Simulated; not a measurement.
The cost of calculations on CHOS

CHOS (SMILES O=C=[SH+]) has 4 atoms, and is taken here with a charge of +1 and with spin multiplicity 3, which need not be its ground state. A run at the PBE0/def2-TZVPD level (132 basis functions) needed 13 s, on 1 thread of an AMD EPYC (Zen 3). Every run below took under a minute.

Neighbour distances: C–S 1.64 Å, C–O 1.12 Å, S–H 1.36 Å. Single point, run with an electronic-structure code. Settings: def2-TZVPD (132 functions); unrestricted. PBE0 took 13 s on 1 thread of an AMD EPYC (Zen 3). Result: energy −511.40816 hartree.

Another geometry was used too. Neighbour distances: C–S 1.62 Å, C–O 1.13 Å, S–H 1.36 Å. Single point, computed with an electronic-structure code. Settings: def2-SVP (51 functions); unrestricted; no search from other starts. r²SCAN-D4 took 3.9 s on 1 thread of an AMD EPYC (Zen 3). Result: energy −511.30648 hartree.

The PBE0/def2-TZVPD run was launched with:
    dft run input.yaml --threads 1 --pin off --max-ram 2610MiB --events-out events.jsonl --progress --plain --runs-dir runs

Each time is the wall time of a single run on a shared host, where other jobs can slow it. The program was a development build of December 2026, and later builds may differ in speed. Unless noted, its times include a search for a lower state from other starts. The results hold for the settings shown, and need not be converged.
